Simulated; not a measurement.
# Timings for Cd31BiTe32: PBEsol and HSE06

The system is a supercell of composition Cd31BiTe32 with a charge of +3 per cell. A run at the HSE06 level (64 atoms, 1×1×1 shifted k mesh) needed 5.1 min, on one NVIDIA GB200 GPU and 8 threads of an Arm Neoverse V2. Every run below took under ten minutes.

Cell: 64 atoms, edges of 12.979 Å, angles of 90°, 34.16 Å³ per atom. Single point with forces, populations and analysis of states, run with an electronic-structure code. Settings: plane waves to 420 eV with PAW; a 1×1×1 shifted k mesh; spin-polarised; symmetry off. HSE06 took 5.1 min on one NVIDIA GB200 GPU and 8 threads of an Arm Neoverse V2. Result: largest force 0.516 eV/Å.

At one k point in this cell, the results of HSE06 may be off. The forces show that the atoms are well away from equilibrium.

Starting cell: 64 atoms, edges of 12.979 Å, angles of 90°, 34.16 Å³ per atom. Its atoms' positions may differ from those above. Relaxation of the atoms, run with an electronic-structure code. Further output: populations. Settings: plane waves to 420 eV with PAW; a 1×1×1 shifted k mesh; no spin polarisation; symmetry off. PBEsol took 7.3 s on one NVIDIA GB200 GPU and 8 threads of an Arm Neoverse V2. Result: no gap.

The HSE06 run was launched with `dft run in.yaml --threads 8 --pin off --max-ram 118750MiB --runs-dir r --events-out ev --progress --plain --backend cuda --devices 0, --max-vram 170GiB`.

Times are wall-clock times, each measured once on a host shared with other jobs, which makes it rough. Other jobs may have used the GPU too. The program was a development build of December 2026, and later builds may differ in speed. With spin, its times can include a search for a lower state. The 1×1×1 mesh is coarse, and a denser one would cost more. The results hold for the settings shown, and need not be converged.
